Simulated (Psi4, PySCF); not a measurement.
# What CAM-B3LYP cost for GeH2F

GeH2F (SMILES [F][GeH2-]) has 4 atoms, and is taken here with a charge of −1 and with spin multiplicity 1. A TDDFT calculation at the CAM-B3LYP/def2-SVPD level (77 basis functions) finished in 2.1 s in PySCF, on 1 thread of an Arm Neoverse V2.

Neighbour distances: Ge–F 1.84 Å, Ge–H 1.64 Å. TDDFT calculation with polarisability, run with PySCF 2.14.0 (with in-house routines). Settings: def2-SVPD (77 functions); density fitting; continuum solvent, water. CAM-B3LYP (6 singlets) took 2.1 s on 1 thread of an Arm Neoverse V2. Result: lowest singlet excitation 4.36 eV, HOMO–LUMO gap 7.67 eV.

Another geometry was used too. Neighbour distances: Ge–F 1.78 Å, Ge–H 1.57 Å. Single point, run with Psi4 1.11. Settings: def2-TZVP (91 functions); density fitting; BLYP-D3(BJ) on 1 thread of an Intel Xeon 6975P-C (Granite Rapids). Result: energy −2178.16910 hartree, HOMO–LUMO gap 3.10 eV.

The highest filled level lies above zero in at least one run, where the extra charge is then held only by the finite basis.

Each time is the wall time of a single run on a host shared with other jobs, which makes it rough. Results belong to these settings; their convergence is not shown here.
